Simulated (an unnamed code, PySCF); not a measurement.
# What r²SCAN and CCSD(T) cost for C4H10AlNSi

C4H10AlNSi (SMILES C#[C][AlH][N]([SiH3])CC) has 17 atoms, and is taken here as neutral and with spin multiplicity 1. A run at the CCSD(T)/def2-SVP level (156 basis functions) needed 11 s in the unnamed code, on 4 threads of an Intel Xeon 6975P-C (Granite Rapids).

Neighbour distances include: Si–N 1.76 Å, Al–N 1.80 Å, Al–C 1.91 Å, C–N 1.48 Å. Single points, computed with the unnamed code. Each one ran with 4 threads of an Intel Xeon 6975P-C (Granite Rapids).
- MP2 (def2-TZVPP, 379 functions; 15 frozen orbitals): 7.2 s; energy −743.75546 hartree, correlation energy −1.06665 hartree
- CCSD(T) (def2-SVP, 156 functions; 15 frozen orbitals): 11 s; energy −743.23987 hartree, correlation energy −0.97670 hartree

No cost ratio is given, since the runs differ in settings.

Another geometry was used too. Neighbour distances include: Si–N 1.74 Å, Al–N 1.82 Å, Al–C 1.95 Å, C–N 1.46 Å. NMR calculation with field gradients, computed with PySCF 2.14.0 (with in-house routines). Settings: pcSseg-1 (183 functions); density fitting; PBE0. Result: mean C shielding 117.8 ppm, mean H shielding 28.52 ppm, HOMO–LUMO gap 5.21 eV.

Neighbour distances include: Si–N 1.74 Å, Al–N 1.82 Å, Al–C 1.95 Å, C–N 1.46 Å. Single point, computed with the unnamed code. Settings: def2-SVP (156 functions); no search from other starts. r²SCAN-D4 took 1.3 s on 4 threads of an Intel Xeon 6975P-C (Granite Rapids). Result: energy −744.57531 hartree.

The CCSD(T)/def2-SVP run was launched with `dft run input.yaml --threads 4 --pin off --max-ram 7830MiB --events-out events.jsonl --progress --plain --runs-dir runs`.

Each time is the wall time of a single run on a host shared with other jobs, which makes it rough. The times of the unnamed code are those of a development build of December 2026. Unless noted, its times include a search for a lower state from other starts. The results hold for the settings shown, and need not be converged.
